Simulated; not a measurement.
In2O2: results and run times by method

In2O2 has 4 atoms, and is taken here as neutral and with spin multiplicity 5, which need not be its ground state. A run at the CCSD(T)/def2-TZVPP level (162 basis functions) needed 3.8 min, on 4 threads of an Arm Neoverse V1, building on an earlier run. Every run below took under five minutes.

Neighbour distances: In–O 2.16 to 2.29 Å. Single points, run with an electronic-structure code. Settings: unrestricted; no search from other starts. Hardware for each run: 4 threads of an Arm Neoverse V1.

Method     Basis                       Energy (hartree)  Correlation energy (hartree)  Wall time  Notes
LDA        def2-TZVP (162 functions)   −528.94797        –                             1.7 s      core potential; started from an earlier run
PBE-D4     def2-TZVP (162 functions)   −530.50935        –                             7.0 s      core potential; started from an earlier run
r²SCAN-D4  def2-TZVP (162 functions)   −530.71540        –                             15 s       core potential; started from an earlier run
HF         STO-3G (64 functions)       −11513.34950      –                             1.7 s
PBE0-D4    def2-TZVP (162 functions)   −530.47322        –                             9.5 s      core potential; started from an earlier run
ωB97M-V    def2-TZVP (162 functions)   −530.48010        –                             36 s       core potential; started from an earlier run
MP2        def2-TZVP (162 functions)   −529.01850        −0.88579                      3.7 s      10 frozen orbitals; core potential; started from an earlier run
CCSD(T)    def2-TZVPP (162 functions)  −529.07211        −0.93940                      3.8 min    10 frozen orbitals; core potential; started from an earlier run

No ratio to PBE-D4/def2-TZVP is drawn for the higher levels, because of different settings or a start from an earlier run.

The CCSD(T)/def2-TZVPP run was launched with:
    dft run in.yaml --threads 4 --pin off --events-out ev --progress --plain --max-ram 4787MiB

Each time is the wall time of a single run on a shared host, where other jobs can slow it. The program was a development build of December 2026, and later builds may differ in speed. Results belong to these settings; their convergence is not shown here.
